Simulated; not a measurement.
# InSnSi2H3: results and run times by method

InSnSi2H3 has 7 atoms, and is taken here with a charge of +1 and with spin multiplicity 2. A run at the r²SCAN-D4/def2-SVP level (103 basis functions) needed 7.8 s, on 2 threads of an Intel Xeon Platinum 8259CL (Cascade Lake). Every run below took under a minute.

Neighbour distances: Sn–Si 2.62 to 2.65 Å, In–Si 3.15 Å, Si–H 1.48 to 1.49 Å. No bond of normal length joins InSnSi2H2 and H, which come within 2.34 Å. Single points, computed with an electronic-structure code. Settings: unrestricted. Each one ran with 2 threads of an Intel Xeon Platinum 8259CL (Cascade Lake).

| Method | Basis | Energy (hartree) | Wall time | Notes |
| --- | --- | --- | --- | --- |
| r²SCAN-D4 | def2-SVP (103 functions) | −984.78655 | 7.8 s | no search from other starts; core potential |
| HF | STO-3G (75 functions) | −12218.76626 | 52 s |  |

No cost ratio is given, since the runs differ in settings. ⟨S²⟩ of the unrestricted determinant reaches 1.00, against 0.75 for a pure spin state.

The r²SCAN-D4/def2-SVP run was launched with `dft run input.yaml --threads 2 --pin off --max-ram 4350MiB --events-out events.jsonl --progress --plain --runs-dir runs`.

Times are wall-clock times, each measured once on a host shared with other jobs, which makes it rough. The program was a development build of December 2026, and later builds may differ in speed. Unless noted, its times include a search for a lower state from other starts. The results hold for the settings shown, and need not be converged.
